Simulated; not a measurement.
# Timings for Si3H6S3: PBE, PBE0 and more

Si3H6S3 has 12 atoms, and is taken here as neutral and with spin multiplicity 3, which need not be its ground state. A run at the PBE0-D4/def2-TZVP level (258 basis functions) took 71 s, on 2 threads of an AMD EPYC 7R13 (Zen 3). Every run below took under five minutes.

Neighbour distances: Si–S 2.17 Å, Si–H 1.50 Å. Single points, computed with an electronic-structure code. Settings: def2-TZVP (258 functions); unrestricted; no search from other starts. Each one ran with 2 threads of an AMD EPYC 7R13 (Zen 3).
- PBE-D4 (started from an earlier run): 14 s; energy −2065.79043 hartree
- r²SCAN-D4 (started from an earlier run): 32 s; energy −2066.57475 hartree
- PBE0-D4: 71 s; energy −2065.95322 hartree

No ratio to PBE-D4 is drawn for r²SCAN-D4 or PBE0-D4, because of different settings or a start from an earlier run.

The PBE0-D4 run was launched with `dft run in.yaml --threads 2 --pin off --events-out ev --progress --plain --max-ram 32768MiB --backend cpu`.

Times are wall-clock times, each measured once on a host shared with other jobs, which makes it rough. The program was a development build of December 2026, and later builds may differ in speed. Results belong to these settings; their convergence is not shown here.
